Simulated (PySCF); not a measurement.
# What ωB97X and PBE0 cost for C5H6O2

C5H6O2 (SMILES CC#CC(=O)OC) has 13 atoms, and is taken here as neutral and with spin multiplicity 1. An NMR calculation at the PBE0/pcSseg-1 level (149 basis functions) needed 11 s in PySCF, on 1 thread of an Arm Neoverse V1. Every run below took under a minute.

Neighbour distances: C–O 1.21 to 1.42 Å, C–C 1.21 to 1.45 Å, C–H 1.10 Å. NMR calculation, run with PySCF 2.14.0 (with in-house routines). Settings: pcSseg-1 (149 functions); density fitting. PBE0 took 11 s on 1 thread of an Arm Neoverse V1. Result: mean C shielding 107.9 ppm, mean H shielding 28.46 ppm, HOMO–LUMO gap 6.83 eV.

The geometry is the same as above. Single point, computed with PySCF 2.14.0 (with in-house routines). Settings: ma-def2-TZVP (281 functions); density fitting; continuum solvent, dichloromethane. ωB97X-D3(BJ) took 16 s on 1 thread of an Arm Neoverse V1. Result: energy −344.78909 hartree, HOMO–LUMO gap 11.41 eV, dipole 3.08 D.

Times are wall-clock times, each measured once on a shared host, where other jobs can slow it. The results hold for the settings shown, and need not be converged.
